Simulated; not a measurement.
# Timings for CH7Si2Zn: HF and r²SCAN

CH7Si2Zn (SMILES [SiH2+][CH]([SiH3])[ZnH]) has 11 atoms, and is taken here with a charge of +1 and with spin multiplicity 1. A run at the r²SCAN-D4/def2-SVP level (116 basis functions) finished in 1.5 s, on 2 threads of an Intel Xeon 6975P-C (Granite Rapids). Every run below took under ten seconds.

Neighbour distances include: Zn–C 2.09 Å, Si–C 1.82 to 1.96 Å, Zn–H 1.49 Å, Si–H 1.46 to 1.47 Å. Single points, computed with an electronic-structure code. Each one ran with 2 threads of an Intel Xeon 6975P-C (Granite Rapids).

| Method | Basis | Energy (hartree) | HOMO–LUMO gap (eV) | Wall time | Notes |
| --- | --- | --- | --- | --- | --- |
| r²SCAN-D4 | def2-SVP (116 functions) | −2399.82131 | 3.33 | 1.5 s | no search from other starts |
| HF | STO-3G (48 functions) | −2369.67955 | – | 0.48 s |  |

No ratio is drawn from the two times, since the runs differ in settings.

The r²SCAN-D4/def2-SVP run was launched with `dft run input.yaml --threads 2 --pin off --max-ram 4350MiB --events-out events.jsonl --progress --plain --runs-dir runs`.

Times are wall-clock times, each measured once on a shared host, where other jobs can slow it. The program was a development build of December 2026, and later builds may differ in speed. Unless noted, its times include a search for a lower state from other starts. Results belong to these settings; their convergence is not shown here.
